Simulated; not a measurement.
How long does CCSD(T) take for CH7AlOSi?

CH7AlOSi (SMILES C[SiH2][AlH][OH]) has 11 atoms, and is taken here as neutral and with spin multiplicity 1. A run at the CCSD(T)/def2-TZVPP level (244 basis functions) took 3.8 min, on 2 threads of an Intel Xeon Platinum 8488C (Sapphire Rapids). Every run below took under five minutes.

Neighbour distances include: Al–Si 2.45 Å, Al–O 1.70 Å, Si–C 1.88 Å, Si–H 1.50 Å. Single points, run with an electronic-structure code. Hardware for each run: 2 threads of an Intel Xeon Platinum 8488C (Sapphire Rapids).

Method     Basis                       Energy (hartree)  Correlation energy (hartree)  HOMO–LUMO gap (eV)  Dipole (D)  Wall time  Notes
LDA        def2-TZVPP (244 functions)  −646.41151        –                             4.05                –           1.4 s
BLYP-D4    def2-TZVPP (244 functions)  −649.55700        –                             4.21                –           2.2 s
B97M-V     def2-TZVPP (244 functions)  −649.43314        –                             4.54                –           8.5 s
r²SCAN-D4  def2-TZVPP (244 functions)  −649.46786        –                             4.67                0.90        4.4 s      also forces
HSE06-D4   def2-TZVPP (244 functions)  −649.19986        –                             5.27                –           3.5 s
LC-ωPBE    def2-TZVPP (244 functions)  −649.34516        –                             10.63               –           3.0 s
PBE0-D4    def2-TZVPP (244 functions)  −649.21946        –                             6.04                –           3.2 s
B2PLYP     def2-TZVPP (244 functions)  −649.25647        –                             –                   –           6.0 s      12 frozen orbitals
MP2        def2-QZVPP (464 functions)  −648.47947        −0.67433                      –                   –           22 s       12 frozen orbitals
RPA@PBE    def2-TZVPP (244 functions)  −648.82323        −1.09183                      –                   –           9.0 s      12 frozen orbitals
CCSD(T)    def2-TZVPP (244 functions)  −648.48248        −0.69921                      –                   –           3.8 min    12 frozen orbitals

On like hardware and at like settings, B2PLYP/def2-TZVPP took about 4.3 times as long as LDA/def2-TZVPP, RPA@PBE/def2-TZVPP about 6.4 times and CCSD(T)/def2-TZVPP about 160 times. No ratio to LDA/def2-TZVPP is drawn for r²SCAN-D4/def2-TZVPP or MP2/def2-QZVPP, since the runs differ in settings.

The CCSD(T)/def2-TZVPP run was launched with:
    dft run in.yaml --threads 2 --pin off --events-out ev --progress --plain --max-ram 4352MiB

Each time is the wall time of a single run on a host shared with other jobs, which makes it rough. The program was a development build of December 2026, and later builds may differ in speed. Unless noted, its times include a search for a lower state from other starts. The results hold for the settings shown, and need not be converged.
